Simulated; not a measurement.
# What HF and r²SCAN cost for C3H7LiO

C3H7LiO has 12 atoms, and is taken here as neutral and with spin multiplicity 1. A run at the r²SCAN-D4/def2-SVP level (100 basis functions) finished in 1.2 s, on 2 threads of an Intel Xeon Platinum 8488C (Sapphire Rapids). Every run below took under ten seconds.

Neighbour distances include: C–O 1.39 Å, C–C 1.46 to 1.50 Å, Li–O 1.87 Å, Li–C 2.35 to 2.40 Å. Single points, run with an electronic-structure code. Each one ran with 2 threads of an Intel Xeon Platinum 8488C (Sapphire Rapids).

| Method | Basis | Energy (hartree) | Wall time | Notes |
| --- | --- | --- | --- | --- |
| r²SCAN-D4 | def2-SVP (100 functions) | −200.91551 | 1.2 s | no search from other starts |
| HF | STO-3G (32 functions) | −197.42400 | 0.14 s |  |

No ratio is drawn from the two times, since the runs differ in settings.

The r²SCAN-D4/def2-SVP run was launched with `dft run input.yaml --threads 2 --pin off --max-ram 4350MiB --events-out events.jsonl --progress --plain --runs-dir runs`.

Times are wall-clock times, each measured once on a host shared with other jobs, which makes it rough. The times of the program are those of a development build of December 2026. Unless noted, its times include a search for a lower state from other starts. The results hold for the settings shown, and need not be converged.
